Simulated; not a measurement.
# How long does CCSD(T) take for CH5AlCl3N?

CH5AlCl3N (SMILES C[NH2+][Al-]([Cl])([Cl])[Cl]) has 11 atoms, and is taken here as neutral and with spin multiplicity 1. A run at the CCSD(T)/def2-TZVPP level (300 basis functions) finished in 9.0 min, on 4 threads of an Arm Neoverse V1. Every run below took under ten minutes.

Neighbour distances include: Al–Cl 2.11 Å, Al–N 1.99 Å, C–N 1.48 Å, N–H 1.02 Å. Single points, run with an electronic-structure code. Hardware for each run: 4 threads of an Arm Neoverse V1.

| Method | Basis | Energy (hartree) | Correlation energy (hartree) | HOMO–LUMO gap (eV) | Dipole (D) | Wall time | Notes |
| --- | --- | --- | --- | --- | --- | --- | --- |
| LDA | def2-TZVPP (300 functions) | −1712.90367 | – | 5.97 | – | 2.5 s |  |
| BLYP-D4 | def2-TZVPP (300 functions) | −1719.21966 | – | 5.82 | – | 4.0 s |  |
| B97M-V | def2-TZVPP (300 functions) | −1718.83538 | – | 6.66 | – | 19 s |  |
| r²SCAN-D4 | def2-TZVPP (300 functions) | −1719.09031 | – | 7.02 | 6.43 | 11 s | also forces |
| BHLYP-D4 | def2-TZVPP (300 functions) | −1719.22034 | – | 10.12 | – | 8.5 s |  |
| HSE06-D4 | def2-TZVPP (300 functions) | −1718.54974 | – | 7.48 | – | 8.5 s |  |
| PBE0-D4 | def2-TZVPP (300 functions) | −1718.58493 | – | 8.25 | – | 8.0 s |  |
| B2PLYP | def2-TZVPP (300 functions) | −1718.66997 | – | – | – | 12 s | 22 frozen orbitals |
| MP2 | def2-QZVPP (544 functions) | −1717.19617 | −1.13380 | – | – | 45 s | 22 frozen orbitals |
| RPA@PBE | def2-TZVPP (300 functions) | −1717.65651 | −1.70918 | – | – | 11 s | 22 frozen orbitals |
| CCSD(T) | def2-TZVPP (300 functions) | −1717.16688 | −1.15433 | – | – | 9.0 min | 22 frozen orbitals |

On like hardware and at like settings, B2PLYP/def2-TZVPP took about 4.7 times as long as LDA/def2-TZVPP, RPA@PBE/def2-TZVPP about 4.3 times and CCSD(T)/def2-TZVPP about 220 times. No ratio to LDA/def2-TZVPP is drawn for r²SCAN-D4/def2-TZVPP or MP2/def2-QZVPP, since the runs differ in settings.

The CCSD(T)/def2-TZVPP run was launched with `dft run in.yaml --threads 4 --pin off --events-out ev --progress --plain --max-ram 11315MiB`.

Times are wall-clock times, each measured once on a shared host, where other jobs can slow it. The program was a development build of December 2026, and later builds may differ in speed. Unless noted, its times include a search for a lower state from other starts. The results hold for the settings shown, and need not be converged.
